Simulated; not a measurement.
# GaH2O at 13 levels of theory: results, times and hardware

GaH2O has 4 atoms, and is taken here as neutral and with spin multiplicity 4, which need not be its ground state. A run at the full CI/STO-3G level (25 basis functions) finished in 84 s, on 1 thread of an Arm Neoverse V2. Every run below took under five minutes.

Neighbour distances: Ga–O 1.79 Å, Ga–H 1.56 Å. Single points, computed with an electronic-structure code. Settings: cc-pVDZ (51 functions).

| Method | Energy (hartree) | Correlation energy (hartree) | Dipole (D) | Wall time | Hardware | Notes |
| --- | --- | --- | --- | --- | --- | --- |
| PBE | −2000.62326 | – | – | 7.0 s | 1 thread, AMD EPYC 7R13 (Zen 3) | unrestricted |
| r²SCAN | −2000.95157 | – | 0.05 | 3.1 s | 1 thread, AMD EPYC 7R13 (Zen 3) | unrestricted; also forces |
| HF | −1999.03314 | – | – | 3.3 s | 1 thread, AMD EPYC 7R13 (Zen 3) | unrestricted |
| B3LYP | −2001.04398 | – | – | 2.0 s | 1 thread, AMD EPYC 7R13 (Zen 3) | unrestricted |
| HSE06 | −2000.65318 | – | – | 2.1 s | 1 thread, AMD EPYC 7R13 (Zen 3) | unrestricted |
| ωB97M-V | −2000.84734 | – | 0.27 | 8.5 s | 1 thread, AMD EPYC 7R13 (Zen 3) | unrestricted; also forces |
| B2PLYP | −2000.49668 | – | – | 3.0 s | 1 thread, AMD EPYC 7R13 (Zen 3) | 15 frozen orbitals; unrestricted |
| RPA@PBE | −1999.37687 | −0.40698 | – | 9.0 s | 1 thread, AMD EPYC 7R13 (Zen 3) | 15 frozen orbitals; unrestricted |
| CCSD(T) | −1999.25131 | −0.21817 | – | 19 s | 1 thread, AMD EPYC 7R13 (Zen 3) | 15 frozen orbitals; unrestricted; also forces |
| CCSDT(Q) | −1999.25429 | −0.22114 | – | 38 s | 1 thread, AMD EPYC 7R13 (Zen 3) | 15 frozen orbitals; unrestricted |
| CCSDTQ | −1999.25412 | −0.23009 | – | 2.4 min | 1 × NVIDIA H100 + 2 threads, AMD EPYC 7R13 (Zen 3) | 15 frozen orbitals; restricted open-shell |

No ratio to PBE is drawn for the higher levels, because of different hardware or settings or searches for a lower state. CCSDT(Q) lies 2.98 millihartree below CCSD(T). The T1 diagnostic reaches 0.097, so coupled cluster is less dependable here than usual.

Neighbour distances: Ga–O 1.79 Å, Ga–H 1.56 Å. Single points, run with an electronic-structure code. Settings: STO-3G (25 functions); unrestricted. Each run used 1 thread of an Arm Neoverse V2.

| Method | Energy (hartree) | Correlation energy (hartree) | Wall time | Notes |
| --- | --- | --- | --- | --- |
| PBE | −1977.09465 | – | 5.4 s |  |
| MP2 | −1975.96845 | −0.04900 | 1.9 s | 10 frozen orbitals |
| full CI | −1975.99690 | – | 84 s | 10 frozen orbitals |

No ratio to PBE is drawn for MP2 or full CI, because of searches for a lower state.

The full CI/STO-3G run was launched with `dft run molecule.yaml --threads 1 --pin off --max-ram 2610MiB --events-out events.jsonl --progress --plain --runs-dir runs`.

Times are wall-clock times, each measured once on a shared host, where other jobs can slow it. Other jobs may have used the GPU too. The program was a development build of December 2026, and later builds may differ in speed. Unless noted, its times include a search for a lower state from other starts. Results belong to these settings; their convergence is not shown here.
